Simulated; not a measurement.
# The cost of calculations on VH2O3Cl

VH2O3Cl has 7 atoms, and is taken here with a charge of +1 and with spin multiplicity 2. A run at the PBE0/def2-TZVPD level (232 basis functions) finished in 85 s, on 2 threads of an Arm Neoverse V1. Every run below took under five minutes.

Neighbour distances: V–Cl 2.17 Å, V–O 1.54 to 1.74 Å, O–H 0.97 Å. Single point, run with an electronic-structure code. Settings: def2-TZVPD (232 functions); unrestricted. PBE0 took 85 s on 2 threads of an Arm Neoverse V1. Result: energy −1630.35890 hartree.

Another geometry was used too. Neighbour distances: V–Cl 2.22 Å, V–O 1.56 to 1.75 Å, O–H 0.95 to 0.96 Å. The geometry need not be a minimum. Single point with forces, run with an electronic-structure code. Settings: aug-cc-pVDZ (173 functions); unrestricted. r²SCANh took 4.7 min on 4 threads of an Arm Neoverse V1. Result: energy −1630.73452 hartree.

The PBE0/def2-TZVPD run was launched with `dft run input.yaml --threads 2 --pin off --max-ram 5220MiB --events-out events.jsonl --progress --plain --runs-dir runs`.

Times are wall-clock times, each measured once on a host shared with other jobs, which makes it rough. The times of the program are those of a development build of December 2026. Unless noted, its times include a search for a lower state from other starts. The results hold for the settings shown, and need not be converged.
